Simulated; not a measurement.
# The cost of calculations on C2H11AlO2Si

C2H11AlO2Si (SMILES [CH3][Al-]([CH3])([OH])[OH+][SiH3]) has 17 atoms, and is taken here as neutral and with spin multiplicity 1. A run at the r²SCAN-D4/def2-SVP level (147 basis functions) finished in 4.5 s, on 2 threads of an Arm Neoverse V2. Every run below took under ten seconds.

Neighbour distances include: Si–O 1.65 Å, Al–O 1.65 to 2.03 Å, Al–C 2.00 to 2.03 Å, Si–H 1.45 to 1.46 Å. Single points, run with an electronic-structure code. Each one ran with 2 threads of an Arm Neoverse V2.

| Method | Basis | Energy (hartree) | HOMO–LUMO gap (eV) | Wall time | Notes |
| --- | --- | --- | --- | --- | --- |
| r²SCAN-D4 | def2-SVP (147 functions) | −764.78025 | 4.81 | 4.5 s | no search from other starts |
| HF | STO-3G (49 functions) | −753.59600 | – | 0.26 s |  |

No cost ratio is given, since the runs differ in settings.

The r²SCAN-D4/def2-SVP run was launched with `dft run input.yaml --threads 2 --pin off --max-ram 6090MiB --events-out events.jsonl --progress --plain --runs-dir runs`.

Each time is the wall time of a single run on a shared host, where other jobs can slow it. The times of the program are those of a development build of December 2026. Unless noted, its times include a search for a lower state from other starts. Results belong to these settings; their convergence is not shown here.
